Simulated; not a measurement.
# In3Sn3 at 5 levels of theory: results, times and hardware

In3Sn3 has 6 atoms, and is taken here with a charge of −1 and with spin multiplicity 5, which need not be its ground state. A run at the PBE0-D4/def2-TZVPD level (336 basis functions) finished in 44 s, on 4 threads of an Intel Xeon Platinum 8259CL (Cascade Lake), building on an earlier run.

Neighbour distances: Sn–Sn 2.95 to 2.99 Å, In–Sn 3.01 to 3.12 Å, In–In 3.25 Å. Single points, computed with an electronic-structure code. Settings: unrestricted; no search from other starts. Hardware for each run: 4 threads of an Intel Xeon Platinum 8259CL (Cascade Lake).

| Method | Basis | Energy (hartree) | Wall time | Notes |
| --- | --- | --- | --- | --- |
| PBE-D4 | def2-TZVPD (336 functions) | −1213.61934 | 16 s | core potential; started from an earlier run |
| r²SCAN-D4 | def2-TZVPD (336 functions) | −1214.04685 | 28 s | core potential; started from an earlier run |
| HF | STO-3G (162 functions) | −34938.45330 | 41 s |  |
| BHLYP-D4 | def2-TZVPD (336 functions) | −1213.13805 | 54 s | core potential; started from an earlier run |
| PBE0-D4 | def2-TZVPD (336 functions) | −1213.62057 | 44 s | core potential; started from an earlier run |

No ratio to PBE-D4/def2-TZVPD is drawn for r²SCAN-D4/def2-TZVPD, BHLYP-D4/def2-TZVPD or PBE0-D4/def2-TZVPD, because of a start from an earlier run. The highest filled level lies above zero in at least one run, where the extra charge is then held only by the finite basis.

The PBE0-D4/def2-TZVPD run was launched with `dft run in.yaml --threads 4 --pin off --events-out ev --progress --plain --max-ram 6963MiB`.

Each time is the wall time of a single run on a shared host, where other jobs can slow it. The program was a development build of December 2026, and later builds may differ in speed. Results belong to these settings; their convergence is not shown here.
